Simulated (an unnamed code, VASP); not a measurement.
The cost of calculations on AuSn2

The system is a crystal of composition AuSn2. A relaxation of cell and atoms at the r²SCAN level (3 atoms, 6×6×6 k mesh) needed 28 s in the unnamed code, on 1 thread of an Arm Neoverse V1.

Starting cell: 3 atoms, space group Fm-3m, edges of 4.582 Å, angles of 60°, 22.68 Å³ per atom. Relaxation of cell and atoms, run with the unnamed code. Settings: plane waves to 500 eV with PAW; a 6×6×6 k mesh; no spin polarisation. r²SCAN took 28 s on 1 thread of an Arm Neoverse V1. Result: relaxed volume 25.33 Å³/atom, no gap.

Starting cell: 3 atoms, space group Fm-3m, edges of 4.564 Å, angles of 60°, 22.42 Å³ per atom. Relaxation of cell and atoms, computed with VASP 6.6.1. Settings: plane waves to 600 eV with PAW (Au, Sn_d); a 6×6×6 k mesh; no spin polarisation; PBEsol with 1 MPI rank on an Intel Xeon 6975P-C (Granite Rapids). Result: relaxed volume 24.84 Å³/atom, no gap.

The r²SCAN run was launched with:
    dft run input.yaml --threads 1 --pin off --max-ram 2560MiB --backend cpu --events-out ev --progress --plain --runs-dir out

Times are wall-clock times, each measured once on a shared host, where other jobs can slow it. The times of the unnamed code are those of a development build of December 2026. The results hold for the settings shown, and need not be converged.
